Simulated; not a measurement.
# Mn2O2 at 9 levels of theory: results, times and hardware

Mn2O2 has 4 atoms, and is taken here with a charge of −1 and with spin multiplicity 6, which need not be its ground state. A run at the RPA@PBE/def2-TZVPD level (176 basis functions) finished in 9.0 s, on 4 threads of an Arm Neoverse V2, building on an earlier run.

Neighbour distances: Mn–Mn 2.60 Å, Mn–O 1.73 to 1.95 Å. Single points, run with an electronic-structure code. Settings: unrestricted; no search from other starts. Each one ran with 4 threads of an Arm Neoverse V2.

| Method | Basis | Energy (hartree) | Correlation energy (hartree) | Wall time | Notes |
| --- | --- | --- | --- | --- | --- |
| BLYP-D4 | def2-TZVPD (176 functions) | −2452.71098 | – | 10 s | started from an earlier run |
| PBE-D4 | def2-TZVPD (176 functions) | −2451.99823 | – | 9.5 s | started from an earlier run |
| r²SCAN-D4 | def2-TZVPD (176 functions) | −2452.50052 | – | 26 s | started from an earlier run |
| HF | STO-3G (46 functions) | −2422.88080 | – | 1.8 s |  |
| B3LYP-D4 | def2-TZVPD (176 functions) | −2452.63672 | – | 15 s | started from an earlier run |
| HSE06-D4 | def2-TZVPD (176 functions) | −2451.96077 | – | 16 s | started from an earlier run |
| PBE0-D4 | def2-TZVPD (176 functions) | −2451.98097 | – | 17 s | started from an earlier run |
| MP2 | def2-TZVPD (176 functions) | −2450.68089 | −1.29755 | 10 s | 12 frozen orbitals; started from an earlier run |
| RPA@PBE | def2-TZVPD (176 functions) | −2451.23364 | −2.14716 | 9.0 s | 12 frozen orbitals; started from an earlier run |

No ratio to PBE-D4/def2-TZVPD is drawn for the higher levels, because of a start from an earlier run. The highest filled level lies above zero in at least one run, where the extra charge is then held only by the finite basis. ⟨S²⟩ of the unrestricted determinant reaches 11.68, against 8.75 for a pure spin state.

The RPA@PBE/def2-TZVPD run was launched with `dft run in.yaml --threads 4 --pin off --events-out ev --progress --plain --max-ram 3916MiB`.

Each time is the wall time of a single run on a host shared with other jobs, which makes it rough. The times of the program are those of a development build of December 2026. Results belong to these settings; their convergence is not shown here.
